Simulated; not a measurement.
# What PBE and CCSD(T) cost for CH2Se2

CH2Se2 has 5 atoms, and is taken here as neutral and with spin multiplicity 1. A run at the CCSD(T)/def2-TZVPP level (155 basis functions) took 30 s, on 2 threads of an Arm Neoverse V1.

Neighbour distances: Se–Se 2.21 Å, C–Se 1.76 Å, Se–H 1.50 Å, C–H 1.11 Å. Single points, computed with an electronic-structure code. Settings: def2-TZVPP (155 functions). Each one ran with 2 threads of an Arm Neoverse V1.

| Method | Energy (hartree) | Correlation energy (hartree) | HOMO–LUMO gap (eV) | Wall time | Notes |
| --- | --- | --- | --- | --- | --- |
| PBE-D4 | −4841.50878 | – | – | 2.0 s |  |
| r²SCAN-D4 | −4842.22323 | – | – | 5.5 s |  |
| B3LYP-D4 | −4842.34435 | – | – | 3.3 s |  |
| PBE0-D4 | −4841.65098 | – | 3.78 | 3.3 s |  |
| ωB97M-V | −4841.96810 | – | – | 11 s |  |
| CCSD(T) | −4839.30847 | −0.75476 | – | 30 s | 19 frozen orbitals |

With matching settings and hardware, r²SCAN-D4 took about 2.7 times as long as PBE-D4, ωB97M-V about 5.5 times and CCSD(T) about 15 times.

The CCSD(T) run was launched with `dft run in.yaml --threads 2 --pin off --events-out ev --progress --plain --max-ram 4352MiB`.

Each time is the wall time of a single run on a host shared with other jobs, which makes it rough. The times of the program are those of a development build of December 2026. Unless noted, its times include a search for a lower state from other starts. Results belong to these settings; their convergence is not shown here.
